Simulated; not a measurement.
The cost of calculations on C2H3CaF

C2H3CaF (SMILES C=[CH][Ca][F]) has 7 atoms, and is taken here as neutral and with spin multiplicity 1. A run at the r²SCAN-D4/def2-SVP level (81 basis functions) needed 1.4 s, on 1 thread of an Intel Xeon Platinum 8488C (Sapphire Rapids). Every run below took under ten seconds.

Neighbour distances: Ca–F 1.86 Å, Ca–C 2.29 Å, C–C 1.32 Å, C–H 1.08 to 1.09 Å. Single points, run with an electronic-structure code. Each run used 1 thread of an Intel Xeon Platinum 8488C (Sapphire Rapids).

Method     Basis                    Energy (hartree)  Wall time  Notes
r²SCAN-D4  def2-SVP (81 functions)  −855.11439        1.4 s      no search from other starts
HF         STO-3G (31 functions)    −844.34568        0.18 s

No ratio is drawn from the two times, since the runs differ in settings.

The r²SCAN-D4/def2-SVP run was launched with:
    dft run input.yaml --threads 1 --pin off --max-ram 2610MiB --events-out events.jsonl --progress --plain --runs-dir runs

Times are wall-clock times, each measured once on a shared host, where other jobs can slow it. The program was a development build of December 2026, and later builds may differ in speed. Unless noted, its times include a search for a lower state from other starts. The results hold for the settings shown, and need not be converged.
